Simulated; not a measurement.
# Ge2Si7AsH15 at 10 levels of theory: results, times and hardware

Ge2Si7AsH15 has 25 atoms, and is taken here as neutral and with spin multiplicity 1. A run at the CCSD(T)/def2-TZVPP level needed 10 min, on one NVIDIA H100 GPU and 4 threads of an AMD EPYC 7R13 (Zen 3).

Neighbour distances include: Ge–As 2.64 Å, Ge–Ge 2.59 Å, Ge–Si 2.38 to 2.46 Å, Si–Si 2.34 to 2.36 Å. The geometry comes from a search for a transition state. Single points, computed with an electronic-structure code. Settings: def2-TZVPP. Each run used one NVIDIA H100 GPU and 4 threads of an AMD EPYC 7R13 (Zen 3).

| Method | Energy (hartree) | Dipole (D) | Wall time | Notes |
| --- | --- | --- | --- | --- |
| LDA | −8407.67289 | 3.24 | 2.6 s | also forces |
| PBE-D4 | −8423.47769 | 3.37 | 2.8 s | also forces |
| B97M-V | −8423.74303 | 3.74 | 4.5 s | also forces |
| r²SCAN-D4 | −8425.25306 | 3.47 | 3.7 s | also forces |
| B3LYP-D4 | −8425.78292 | 3.60 | 3.6 s | also forces |
| PBE0-D4 | −8423.84520 | 3.61 | 5.3 s | also forces |
| ωB97M-V | −8424.89129 | 3.88 | 7.3 s | also forces |
| PBE-QIDH | −8422.21542 | – | 5.7 s |  |
| MP2 | −8417.89326 | – | 5.0 s |  |
| CCSD(T) | −8418.08890 | – | 10 min |  |

No ratio to PBE-D4 is drawn for the higher levels, because of different settings or a GPU on a shared host.

Each time is the wall time of a single run on a shared host, where other jobs can slow it. Other jobs may have used the GPU too. The times of the program are those of a development build of December 2026. Unless noted, its times include a search for a lower state from other starts. The results hold for the settings shown, and need not be converged.
